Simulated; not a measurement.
# How long does CCSD(T) take for C3H9NOSi?

C3H9NOSi (SMILES C[SiH](N)CC=O) has 15 atoms, and is taken here as neutral and with spin multiplicity 1. A run at the CCSD(T)/def2-SVP level (133 basis functions) needed 66 s, on 2 threads of an AMD EPYC (Zen 3).

Neighbour distances include: Si–N 1.73 Å, Si–C 1.88 to 1.91 Å, C–O 1.21 Å, C–C 1.49 Å. Single points, computed with an electronic-structure code. Each one ran with 2 threads of an AMD EPYC (Zen 3).
- PBE0 (def2-SVPD, 199 functions; also forces): 18 s; energy −538.57629 hartree, HOMO–LUMO gap 6.44 eV, dipole 2.53 D
- MP2 (def2-TZVPP, 323 functions; 10 frozen orbitals): 29 s; energy −538.32292 hartree, correlation energy −1.07765 hartree
- CCSD(T) (def2-SVP, 133 functions; 10 frozen orbitals): 66 s; energy −537.80453 hartree, correlation energy −0.95613 hartree

No ratio to PBE0/def2-SVPD is drawn for MP2/def2-TZVPP or CCSD(T)/def2-SVP, since the runs differ in settings.

Another geometry was used too. Neighbour distances include: Si–N 1.71 Å, Si–C 1.89 to 1.93 Å, C–O 1.21 Å, C–C 1.46 Å. Single point, run with an electronic-structure code. Settings: def2-SVP (133 functions); no search from other starts. r²SCAN-D4 took 5.7 s on 2 threads of an AMD EPYC (Zen 3). Result: energy −538.79307 hartree, HOMO–LUMO gap 4.50 eV.

The CCSD(T)/def2-SVP run was launched with `dft run input.yaml --threads 2 --pin off --max-ram 5220MiB --events-out events.jsonl --progress --plain --runs-dir runs`.

Each time is the wall time of a single run on a shared host, where other jobs can slow it. The times of the program are those of a development build of December 2026. Unless noted, its times include a search for a lower state from other starts. The results hold for the settings shown, and need not be converged.
